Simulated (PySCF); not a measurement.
Timings for C13F4: OLYP, LC-ωPBE and more

C13F4 (SMILES FC(F)=C=C=C=C=C=C=C=C=C=C=C=C(F)F) has 17 atoms, and is taken here as neutral and with spin multiplicity 1. An NMR calculation at the LC-ωPBE/pcSseg-1 level (289 basis functions) needed 25 s in PySCF, on 1 thread of an Intel Xeon Platinum 8488C (Sapphire Rapids). Every run below took under a minute.

Neighbour distances: C–F 1.33 Å, C–C 1.26 to 1.31 Å. NMR calculations, run with PySCF 2.14.0 (with in-house routines). Settings: density fitting. Hardware for each run: 1 thread of an Intel Xeon Platinum 8488C (Sapphire Rapids).

Method    Basis                     Mean C shielding (ppm)  HOMO–LUMO gap (eV)  Wall time
OLYP      MINI (85 functions)       120.4                   1.41                2.4 s
LC-ωPBE   pcSseg-1 (289 functions)  33.5                    6.31                25 s
mPW1PW91  pcSseg-1 (289 functions)  40.1                    2.66                22 s

No ratio to OLYP/MINI is drawn for LC-ωPBE/pcSseg-1 or mPW1PW91/pcSseg-1, since the runs differ in settings.

Each time is the wall time of a single run on a host shared with other jobs, which makes it rough. The results hold for the settings shown, and need not be converged.
